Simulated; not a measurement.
# Timings for C5H9FO2: r²SCAN, CCSD(T) and more

C5H9FO2 (SMILES COC1CCC(F)O1) has 17 atoms, and is taken here as neutral and with spin multiplicity 1. A run at the CCSD(T)/def2-SVP level (157 basis functions) took 6.6 min, on 2 threads of an AMD EPYC (Zen 3). Every run below took under ten minutes.

Neighbour distances: C–F 1.39 Å, C–O 1.39 to 1.43 Å, C–C 1.52 to 1.53 Å, C–H 1.10 to 1.11 Å. Single points, run with an electronic-structure code. Each one ran with 2 threads of an AMD EPYC (Zen 3).
- MP2 (def2-TZVPP, 374 functions; 8 frozen orbitals): 82 s; energy −445.47822 hartree, correlation energy −1.55927 hartree
- CCSD(T) (def2-SVP, 157 functions; 8 frozen orbitals): 6.6 min; energy −444.73675 hartree, correlation energy −1.33801 hartree

No ratio is drawn from the two times, since the runs differ in settings.

Another geometry was used too. Neighbour distances: C–F 1.38 Å, C–O 1.38 to 1.42 Å, C–C 1.53 to 1.54 Å, C–H 1.09 to 1.10 Å. Single point, run with an electronic-structure code. Settings: def2-SVP (157 functions); no search from other starts. r²SCAN-D4 took 11 s on 2 threads of an AMD EPYC (Zen 3). Result: energy −445.66299 hartree, HOMO–LUMO gap 8.00 eV.

The CCSD(T)/def2-SVP run was launched with `dft run input.yaml --threads 2 --pin off --max-ram 5220MiB --events-out events.jsonl --progress --plain --runs-dir runs`.

Each time is the wall time of a single run on a shared host, where other jobs can slow it. The program was a development build of December 2026, and later builds may differ in speed. Unless noted, its times include a search for a lower state from other starts. The results hold for the settings shown, and need not be converged.
